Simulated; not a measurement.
# How long does r²SCAN take for BSnPH4?

BSnPH4 has 7 atoms, and is taken here as neutral and with spin multiplicity 1. A run at the r²SCAN-D4/def2-SVP level (78 basis functions) needed 2.9 s, on 1 thread of an Arm Neoverse V2.

Neighbour distances include: Sn–P 2.74 Å, B–Sn 2.17 Å, B–P 1.81 Å, P–H 1.50 Å. No bond of normal length joins BSnPH2, H and H, which come within 0.79 Å. Single points, run with an electronic-structure code. Hardware for each run: 1 thread of an Arm Neoverse V2.

| Method | Basis | Energy (hartree) | HOMO–LUMO gap (eV) | Wall time | Notes |
| --- | --- | --- | --- | --- | --- |
| r²SCAN-D4 | def2-SVP (78 functions) | −582.75017 | 1.99 | 2.9 s | no search from other starts; core potential |
| HF | STO-3G (45 functions) | −6326.75520 | – | 1.1 s |  |

No ratio is drawn from the two times, since the runs differ in settings.

The r²SCAN-D4/def2-SVP run was launched with `dft run input.yaml --threads 1 --pin off --max-ram 2610MiB --events-out events.jsonl --progress --plain --runs-dir runs`.

Times are wall-clock times, each measured once on a shared host, where other jobs can slow it. The times of the program are those of a development build of December 2026. Unless noted, its times include a search for a lower state from other starts. The results hold for the settings shown, and need not be converged.
